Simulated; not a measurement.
# C5H8O2 at 11 levels of theory: results, times and hardware

C5H8O2 has 15 atoms, and is taken here with a charge of +1 and with spin multiplicity 2. A run at the CCSD(T)/def2-SVP level (138 basis functions) finished in 61 s, on 8 threads of an Arm Neoverse V2. Every run below took under five minutes.

Neighbour distances: C–O 1.22 to 1.46 Å, C–C 1.39 to 1.50 Å, C–H 1.09 to 1.11 Å. Single points, run with an electronic-structure code. Settings: def2-SVP (138 functions); unrestricted. Hardware for each run: 8 threads of an Arm Neoverse V2.

| Method | Energy (hartree) | Correlation energy (hartree) | Wall time | Notes |
| --- | --- | --- | --- | --- |
| PBE | −344.78435 | – | 1.6 s |  |
| SVWN5 | −342.31314 | – | 0.96 s |  |
| r²SCAN | −345.00027 | – | 2.7 s |  |
| HF | −343.14331 | – | 1.8 s |  |
| B3LYP | −345.19392 | – | 1.8 s |  |
| PBE0-D4 | −344.80468 | – | 1.6 s |  |
| ωB97M-V | −345.03725 | – | 6.9 s |  |
| B2PLYP | −344.83446 | – | 3.0 s | 7 frozen orbitals |
| MP2 | −344.14044 | −0.99713 | 1.8 s | 7 frozen orbitals |
| RPA@PBE | −344.70356 | −1.64307 | 3.3 s | 7 frozen orbitals |
| CCSD(T) | −344.24432 | −1.10101 | 61 s | 7 frozen orbitals |

No ratio to PBE is drawn for the higher levels, because of different settings or searches for a lower state. MP2 gives 91 % of the correlation energy of CCSD(T).

The CCSD(T) run was launched with `dft run in.yaml --threads 8 --pin off --max-ram 17400MiB --events-out events.jsonl --progress --plain --runs-dir runs`.

Times are wall-clock times, each measured once on a host shared with other jobs, which makes it rough. The times of the program are those of a development build of December 2026. Unless noted, its times include a search for a lower state from other starts. Results belong to these settings; their convergence is not shown here.
